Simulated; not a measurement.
# Timings for BNH6O3: B97M-V and B97

BNH6O3 has 11 atoms, and is taken here with a charge of +1 and with spin multiplicity 2. A run at the B97/def2-mTZVP level (128 basis functions) finished in 6.0 s, on 4 threads of an Arm Neoverse V1. Every run below took under a minute.

Neighbour distances: B–O 1.43 Å, B–N 1.72 Å, O–H 0.96 Å, N–H 1.01 Å. Single points, run with an electronic-structure code. Settings: unrestricted. Each one ran with 4 threads of an Arm Neoverse V1.

| Method | Basis | Energy (hartree) | Wall time | Notes |
| --- | --- | --- | --- | --- |
| B97M-V | def2-SVPD (157 functions) | −308.40533 | 18 s | also forces |
| B97 | def2-mTZVP (128 functions) | −308.87984 | 6.0 s | scalar-relativistic |

No cost ratio is given, since the runs differ in settings.

The B97/def2-mTZVP run was launched with `dft run in.yaml --threads 4 --pin off --events-out ev --progress --plain --max-ram 10444MiB`.

Each time is the wall time of a single run on a host shared with other jobs, which makes it rough. The program was a development build of December 2026, and later builds may differ in speed. Unless noted, its times include a search for a lower state from other starts. Results belong to these settings; their convergence is not shown here.
